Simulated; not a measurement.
What HF and r²SCAN cost for ZnBSiNH5

ZnBSiNH5 (SMILES B=[NH+][Zn][SiH3]) has 9 atoms, and is taken here with a charge of +1 and with spin multiplicity 1. A run at the r²SCAN-D4/def2-SVP level (102 basis functions) took 2.2 s, on 2 threads of an Arm Neoverse V2.

Neighbour distances include: Zn–Si 2.42 Å, Zn–N 2.31 Å, B–N 1.27 Å, Si–H 1.46 to 1.47 Å. Single points, computed with an electronic-structure code. Each run used 2 threads of an Arm Neoverse V2.

Method     Basis                     Energy (hartree)  HOMO–LUMO gap (eV)  Wall time  Notes
r²SCAN-D4  def2-SVP (102 functions)  −2150.73092       4.06                2.2 s      no search from other starts
HF         STO-3G (42 functions)     −2123.73869       –                   0.95 s

No ratio is drawn from the two times, since the runs differ in settings.

The r²SCAN-D4/def2-SVP run was launched with:
    dft run input.yaml --threads 2 --pin off --max-ram 4350MiB --events-out events.jsonl --progress --plain --runs-dir runs

Each time is the wall time of a single run on a shared host, where other jobs can slow it. The program was a development build of December 2026, and later builds may differ in speed. Unless noted, its times include a search for a lower state from other starts. The results hold for the settings shown, and need not be converged.
